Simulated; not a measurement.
Timings for BSiAsH4: r²SCAN, CCSD(T) and more

BSiAsH4 (SMILES B[As]=[SiH2]) has 7 atoms, and is taken here as neutral and with spin multiplicity 1. A run at the CCSD(T)/def2-TZVP level (140 basis functions) needed 65 s, on 1 thread of an AMD EPYC (Zen 3).

Neighbour distances: Si–As 2.19 Å, B–As 2.01 Å, Si–H 1.49 Å, B–H 1.20 Å. Single points, computed with an electronic-structure code. Each run used 1 thread of an AMD EPYC (Zen 3).

Method   Basis                       Energy (hartree)  Correlation energy (hartree)  HOMO–LUMO gap (eV)  Dipole (D)  Wall time  Notes
PBE0     def2-TZVPD (170 functions)  −2552.16047       –                             4.21                1.88        16 s       also forces
CCSD(T)  def2-TZVP (140 functions)   −2550.64932       −0.53107                      –                   –           65 s       15 frozen orbitals

No ratio is drawn from the two times, since the runs differ in settings.

Another geometry was used too. Neighbour distances: Si–As 2.19 Å, B–As 1.94 Å, Si–H 1.47 Å, B–H 1.18 Å. Single point, computed with an electronic-structure code. Settings: def2-SVP (84 functions); no search from other starts. r²SCAN-D4 took 5.1 s on 1 thread of an AMD EPYC (Zen 3). Result: energy −2552.13280 hartree, HOMO–LUMO gap 2.80 eV.

The CCSD(T)/def2-TZVP run was launched with:
    dft run input.yaml --threads 1 --pin off --max-ram 2610MiB --events-out events.jsonl --progress --plain --runs-dir runs

Each time is the wall time of a single run on a shared host, where other jobs can slow it. The program was a development build of December 2026, and later builds may differ in speed. Unless noted, its times include a search for a lower state from other starts. Results belong to these settings; their convergence is not shown here.
